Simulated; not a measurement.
# C4H11AlSi: results and run times by method

C4H11AlSi (SMILES [SiH3][CH2][AlH][CH]1CC1) has 17 atoms, and is taken here as neutral and with spin multiplicity 1. A run at the r²SCAN-D4/def2-SVP level (147 basis functions) took 2.0 s, on 4 threads of an Arm Neoverse V1. Every run below took under ten seconds.

Neighbour distances include: Si–C 1.91 Å, Al–C 1.98 to 1.99 Å, C–C 1.48 to 1.52 Å, Si–H 1.47 Å. Single points, computed with an electronic-structure code. Each run used 4 threads of an Arm Neoverse V1.

| Method | Basis | Energy (hartree) | Wall time | Notes |
| --- | --- | --- | --- | --- |
| r²SCAN-D4 | def2-SVP (147 functions) | −690.49133 | 2.0 s | no search from other starts |
| HF | STO-3G (49 functions) | −680.64032 | 0.18 s |  |

No cost ratio is given, since the runs differ in settings.

The r²SCAN-D4/def2-SVP run was launched with `dft run input.yaml --threads 4 --pin off --max-ram 7830MiB --events-out events.jsonl --progress --plain --runs-dir runs`.

Times are wall-clock times, each measured once on a shared host, where other jobs can slow it. The program was a development build of December 2026, and later builds may differ in speed. Unless noted, its times include a search for a lower state from other starts. The results hold for the settings shown, and need not be converged.
